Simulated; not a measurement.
# Timings for GaSiHOF: HF and r²SCAN

GaSiHOF has 5 atoms, and is taken here as neutral and with spin multiplicity 2. A run at the r²SCAN-D4/def2-SVP level (83 basis functions) needed 4.8 s, on 1 thread of an Intel Xeon Platinum 8259CL (Cascade Lake). Every run below took under a minute.

Neighbour distances include: Ga–F 2.20 Å, Ga–O 2.14 Å, Si–F 2.05 Å, Si–O 1.55 Å. Single points, run with an electronic-structure code. Settings: unrestricted. Each run used 1 thread of an Intel Xeon Platinum 8259CL (Cascade Lake).
- r²SCAN-D4 (def2-SVP, 83 functions; no search from other starts): 4.8 s; energy −2389.47795 hartree
- HF (STO-3G, 38 functions): 14 s; energy −2358.98864 hartree

No ratio is drawn from the two times, since the runs differ in settings. ⟨S²⟩ of the unrestricted determinant reaches 1.75, against 0.75 for a pure spin state.

The r²SCAN-D4/def2-SVP run was launched with `dft run input.yaml --threads 1 --pin off --max-ram 2610MiB --events-out events.jsonl --progress --plain --runs-dir runs`.

Times are wall-clock times, each measured once on a host shared with other jobs, which makes it rough. The program was a development build of December 2026, and later builds may differ in speed. Unless noted, its times include a search for a lower state from other starts. The results hold for the settings shown, and need not be converged.
